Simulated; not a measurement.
# B32P31I at 2 levels of theory: results, times and hardware

The system is a supercell of composition B32P31I with a charge of +2 per cell. A run at the HSE06 level (64 atoms, 1×1×1 shifted k mesh) took 92 s, on 7 threads of an Arm Neoverse V2.

Cell: 64 atoms, edges of 9.040 Å, angles of 90°, 11.54 Å³ per atom. Single points with forces, populations and analysis of states, computed with an electronic-structure code. Settings: a 1×1×1 shifted k mesh; no spin polarisation; symmetry off. Each one ran with 7 threads of an Arm Neoverse V2.
- r²SCAN (plane waves to 500 eV with PAW): 21 s; gap 2.04 eV, largest force 0.069 eV/Å
- HSE06 (plane waves to 420 eV with PAW): 92 s; largest force 0.057 eV/Å

No cost ratio is given, since the runs differ in settings. At one k point in this cell, the results of HSE06 may be off.

The HSE06 run was launched with `dft run in.yaml --threads 7 --pin off --max-ram 13300MiB --runs-dir r --events-out ev --progress --plain`.

Times are wall-clock times, each measured once on a host shared with other jobs, which makes it rough. The program was a development build of December 2026, and later builds may differ in speed. Gaps lie between the cell's highest filled and lowest empty level on the k mesh. The results hold for the settings shown, and need not be converged.
